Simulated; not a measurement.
Timings for CH3BN: PBE, CCSD(T) and more

CH3BN has 6 atoms, and is taken here with a charge of +1 and with spin multiplicity 1. A run at the CCSD(T)/def2-TZVPP level (135 basis functions) took 9.0 s, on 2 threads of an Arm Neoverse V1.

Neighbour distances: B–N 1.33 Å, B–C 1.39 Å, N–H 1.02 Å, C–H 1.08 Å. Single points, run with an electronic-structure code. Settings: def2-TZVPP (135 functions). Each run used 2 threads of an Arm Neoverse V1.

Method     Energy (hartree)  Correlation energy (hartree)  HOMO–LUMO gap (eV)  Wall time  Notes
PBE-D4     −118.98834        –                             –                   1.2 s
r²SCAN-D4  −119.07118        –                             –                   2.4 s
B3LYP-D4   −119.16147        –                             –                   1.4 s
PBE0-D4    −118.99480        –                             2.64                1.4 s
ωB97M-V    −119.09871        –                             –                   10 s
CCSD(T)    −118.88287        −0.45702                      –                   9.0 s      3 frozen orbitals

With matching settings and hardware, r²SCAN-D4 took about 2.0 times as long as PBE-D4, ωB97M-V about 8.3 times and CCSD(T) about 7.5 times.

The CCSD(T) run was launched with:
    dft run in.yaml --threads 2 --pin off --events-out ev --progress --plain --max-ram 4352MiB

Each time is the wall time of a single run on a host shared with other jobs, which makes it rough. The times of the program are those of a development build of December 2026. Unless noted, its times include a search for a lower state from other starts. The results hold for the settings shown, and need not be converged.
